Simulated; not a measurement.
# C2H3ClSi at 2 levels of theory: results, times and hardware

C2H3ClSi (SMILES ClC1=[SiH]C1) has 7 atoms, and is taken here as neutral and with spin multiplicity 1. A geometry optimisation at the PBE0-D4/def2-TZVP level (154 basis functions) finished in 88 s, on 2 threads of an Arm Neoverse V2. Every run below took under five minutes.

Neighbour distances at the start include: C–Cl 1.75 Å, Si–C 1.83 to 1.90 Å, C–C 1.54 Å, Si–H 1.45 Å. Geometry optimisation, computed with an electronic-structure code. Settings: def2-TZVP (154 functions). PBE0-D4 took 88 s on 2 threads of an Arm Neoverse V2. Result: energy −827.30373 hartree, dipole 1.33 D.

Neighbour distances at the start include: C–Cl 1.70 Å, Si–C 1.80 to 1.82 Å, C–C 1.33 Å, Si–H 1.48 Å. Geometry optimisation, computed with an electronic-structure code. Settings: def2-SVP (79 functions). PBE-D4 took 27 s on 2 threads of an Arm Neoverse N1. Result: energy −826.88883 hartree, dipole 1.76 D.

The PBE0-D4/def2-TZVP run was launched with `dft run in.yaml --threads 2 --pin off --events-out ev --progress --plain --max-ram 4352MiB`.

Times are wall-clock times, each measured once on a host shared with other jobs, which makes it rough. The program was a development build of December 2026, and later builds may differ in speed. Unless noted, its times include a search for a lower state from other starts. The results hold for the settings shown, and need not be converged.
